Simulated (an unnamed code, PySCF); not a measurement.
# Timings for C4H3Cl2N: r²SCAN, CCSD(T) and more

C4H3Cl2N (SMILES N#CC=C(Cl)CCl) has 10 atoms, and is taken here as neutral and with spin multiplicity 1. A run at the CCSD(T)/def2-SVP level (121 basis functions) finished in 17 s in the unnamed code, on 2 threads of an Intel Xeon at 2.7 GHz.

Neighbour distances: C–Cl 1.72 to 1.78 Å, C–N 1.16 Å, C–C 1.35 to 1.49 Å, C–H 1.09 to 1.10 Å. Single points, run with the unnamed code. Hardware for each run: 2 threads of an Intel Xeon at 2.7 GHz.
- MP2 (def2-TZVPP, 281 functions; 15 frozen orbitals): 13 s; energy −1127.93020 hartree, correlation energy −1.19742 hartree
- CCSD(T) (def2-SVP, 121 functions; 15 frozen orbitals): 17 s; energy −1127.20664 hartree, correlation energy −1.02962 hartree

No ratio is drawn from the two times, since the runs differ in settings.

Another geometry was used too. Neighbour distances: C–Cl 1.72 to 1.80 Å, C–N 1.15 Å, C–C 1.34 to 1.49 Å, C–H 1.08 to 1.09 Å. NMR calculation with field gradients, computed with PySCF 2.14.0 (with in-house routines). Settings: pcSseg-1 (148 functions); density fitting; PBE0. Result: mean C shielding 74.2 ppm, mean H shielding 26.81 ppm, HOMO–LUMO gap 5.90 eV.

Neighbour distances: C–Cl 1.72 to 1.80 Å, C–N 1.15 Å, C–C 1.34 to 1.49 Å, C–H 1.08 to 1.09 Å. Single point, run with the unnamed code. Settings: def2-SVP (121 functions); no search from other starts. r²SCAN-D4 took 2.0 s on 2 threads of an Intel Xeon at 2.7 GHz. Result: energy −1128.71615 hartree.

The CCSD(T)/def2-SVP run was launched with `dft run input.yaml --threads 2 --pin off --max-ram 4350MiB --events-out events.jsonl --progress --plain --runs-dir runs`.

Each time is the wall time of a single run on a host shared with other jobs, which makes it rough. The times of the unnamed code are those of a development build of December 2026. Unless noted, its times include a search for a lower state from other starts. The results hold for the settings shown, and need not be converged.
